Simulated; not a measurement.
# How long does CCSD(T) take for CH7NO2Zr?

CH7NO2Zr (SMILES [CH3][Zr]([NH2])([OH])[OH]) has 12 atoms, and is taken here as neutral and with spin multiplicity 1. A run at the CCSD(T)/def2-TZVPP level (278 basis functions) took 9.6 s, on one NVIDIA H100 GPU and 2 threads of an AMD EPYC 7R13 (Zen 3).

Neighbour distances include: Zr–O 1.93 Å, Zr–N 2.04 Å, Zr–C 2.24 Å, O–H 0.95 Å. Single points, computed with an electronic-structure code. Settings: core potential. Each one ran with one NVIDIA H100 GPU and 2 threads of an AMD EPYC 7R13 (Zen 3).

| Method | Basis | Energy (hartree) | Correlation energy (hartree) | HOMO–LUMO gap (eV) | Dipole (D) | Wall time | Notes |
| --- | --- | --- | --- | --- | --- | --- | --- |
| LDA | def2-TZVPP (278 functions) | −292.83043 | – | 4.78 | – | 2.4 s |  |
| BLYP-D4 | def2-TZVPP (278 functions) | −294.79180 | – | 4.64 | – | 2.2 s |  |
| B97M-V | def2-TZVPP (278 functions) | −294.82062 | – | 5.19 | – | 2.8 s |  |
| r²SCAN-D4 | def2-TZVPP (278 functions) | −294.76332 | – | 5.37 | 2.13 | 2.8 s | also forces |
| BHLYP-D4 | def2-TZVPP (278 functions) | −294.64665 | – | 8.41 | – | 2.2 s |  |
| HSE06-D4 | def2-TZVPP (278 functions) | −294.56640 | – | 6.03 | – | 3.2 s |  |
| PBE0-D4 | def2-TZVPP (278 functions) | −294.58042 | – | 6.77 | – | 2.3 s |  |
| PBE-QIDH | def2-TZVPP (278 functions) | −294.48443 | – | – | – | 4.2 s | 4 frozen orbitals |
| MP2 | def2-QZVPP (519 functions) | −294.31602 | −1.36010 | – | – | 5.5 s | 4 frozen orbitals |
| RPA@PBE | def2-TZVPP (278 functions) | −294.78743 | −1.92243 | – | – | 3.6 s | 4 frozen orbitals |
| CCSD(T) | def2-TZVPP (278 functions) | −294.25137 | −1.31178 | – | – | 9.6 s | 4 frozen orbitals |

No ratio to LDA/def2-TZVPP is drawn for the higher levels, because of different settings or a GPU on a shared host.

The CCSD(T)/def2-TZVPP run was launched with `dft run in.yaml --threads 2 --pin off --events-out ev --progress --plain --max-ram 22528MiB --backend cuda --devices 0, --max-vram 18GiB`.

Each time is the wall time of a single run on a host shared with other jobs, which makes it rough. Other jobs may have used the GPU too. The times of the program are those of a development build of December 2026. Unless noted, its times include a search for a lower state from other starts. Results belong to these settings; their convergence is not shown here.
